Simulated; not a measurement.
CH3 at 12 levels of theory: results, times and hardware

CH3 has 4 atoms, and is taken here with a charge of +1 and with spin multiplicity 5, which need not be its ground state. A run at the full CI/cc-pVDZ level (29 basis functions) needed 26 s, on 1 thread of an Intel Xeon 6975P-C (Granite Rapids). Every run below took under a minute.

Neighbour distances: C–H 1.08 to 1.17 Å. Single points, run with an electronic-structure code. Each one ran with 1 thread of an Intel Xeon at 2.6 GHz.

Method   Basis                   Energy (hartree)  Correlation energy (hartree)  Wall time  Notes
PBE      cc-pVTZ (72 functions)  −38.84541         –                             1.5 s      unrestricted
revPBE   cc-pVTZ (72 functions)  −38.89917         –                             1.6 s      unrestricted
r²SCAN   cc-pVTZ (72 functions)  −38.88590         –                             2.5 s      unrestricted
HF       cc-pVTZ (72 functions)  −38.67436         –                             1.9 s      unrestricted
B3LYP    cc-pVTZ (72 functions)  −38.89683         –                             0.81 s     unrestricted
PBE0     cc-pVTZ (72 functions)  −38.84835         –                             0.81 s     unrestricted
ωB97M-V  cc-pVTZ (72 functions)  −38.85878         –                             4.6 s      unrestricted
B2PLYP   cc-pVTZ (72 functions)  −38.85032         –                             1.1 s      1 frozen orbital; unrestricted
MP2      6-31G (15 functions)    −38.67380         −0.04640                      0.15 s     1 frozen orbital; restricted open-shell
RPA@PBE  cc-pVTZ (72 functions)  −38.91214         −0.24968                      2.1 s      1 frozen orbital; unrestricted
BCCD(T)  cc-pVDZ (29 functions)  −38.77007         −0.11366                      0.66 s     1 frozen orbital; unrestricted

No ratio to PBE/cc-pVTZ is drawn for the higher levels, because of different settings or searches for a lower state. The T1 diagnostic reaches 0.097, so coupled cluster is less dependable here than usual.

Another geometry was used too. Neighbour distances: C–H 1.09 Å. Single point, computed with an electronic-structure code. Settings: cc-pVDZ (29 functions); restricted open-shell. full CI (1 frozen orbital) took 26 s on 1 thread of an Intel Xeon 6975P-C (Granite Rapids). Result: energy −38.71817 hartree.

The full CI/cc-pVDZ run was launched with:
    dft run in.yaml --threads 1 --pin off --events-out ev --progress --plain --max-ram 1843MiB

Each time is the wall time of a single run on a host shared with other jobs, which makes it rough. The times of the program are those of a development build of December 2026. Unless noted, its times include a search for a lower state from other starts. The results hold for the settings shown, and need not be converged.
